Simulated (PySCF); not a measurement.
# What B97-D and PBE0 cost for C2H11B5

C2H11B5 has 18 atoms, and is taken here as neutral and with spin multiplicity 1. An NMR calculation at the PBE0/pcSseg-1 level (174 basis functions) finished in 17 s in PySCF, on 1 thread of an Arm Neoverse V2. Every run below took under a minute.

Neighbour distances include: C–C 1.52 Å, B–C 1.53 to 1.76 Å, B–B 1.64 to 2.10 Å, C–H 1.09 Å. NMR calculations, run with PySCF 2.14.0 (with in-house routines). Settings: pcSseg-1 (174 functions); density fitting. Hardware for each run: 1 thread of an Arm Neoverse V2.

| Method | Mean C shielding (ppm) | Mean H shielding (ppm) | HOMO–LUMO gap (eV) | Wall time |
| --- | --- | --- | --- | --- |
| B97-D | 113.9 | 30.18 | 4.64 | 29 s |
| PBE0 | 119.0 | 30.09 | 6.54 | 17 s |

On like hardware and at like settings, PBE0 took about 0.57 times as long as B97-D. A ratio under one can come from fewer iterations or a quieter host.

Each time is the wall time of a single run on a host shared with other jobs, which makes it rough. Results belong to these settings; their convergence is not shown here.
